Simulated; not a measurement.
# Timings for CuAsNH5: PBE, PBE0 and more

CuAsNH5 has 8 atoms, and is taken here with a charge of −1 and with spin multiplicity 2. A run at the PBE0-D4/def2-TZVPD level (184 basis functions) took 18 s, on 4 threads of an Arm Neoverse V1, building on an earlier run. Every run below took under five minutes.

Neighbour distances: Cu–As 2.27 Å, Cu–N 1.82 Å, As–H 1.51 Å, N–H 1.02 Å. Single points, run with an electronic-structure code. Settings: def2-TZVPD (184 functions); unrestricted; no search from other starts; started from an earlier run. Each run used 4 threads of an Arm Neoverse V1.

| Method | Energy (hartree) | Wall time |
| --- | --- | --- |
| PBE-D4 | −3933.53362 | 11 s |
| r²SCAN-D4 | −3934.11960 | 91 s |
| PBE0-D4 | −3933.58546 | 18 s |

No ratio to PBE-D4 is drawn for r²SCAN-D4 or PBE0-D4, because of a start from an earlier run. The highest filled level lies above zero in at least one run, where the extra charge is then held only by the finite basis.

The PBE0-D4 run was launched with `dft run in.yaml --threads 4 --pin off --events-out ev --progress --plain --max-ram 3916MiB`.

Times are wall-clock times, each measured once on a shared host, where other jobs can slow it. The program was a development build of December 2026, and later builds may differ in speed. The results hold for the settings shown, and need not be converged.
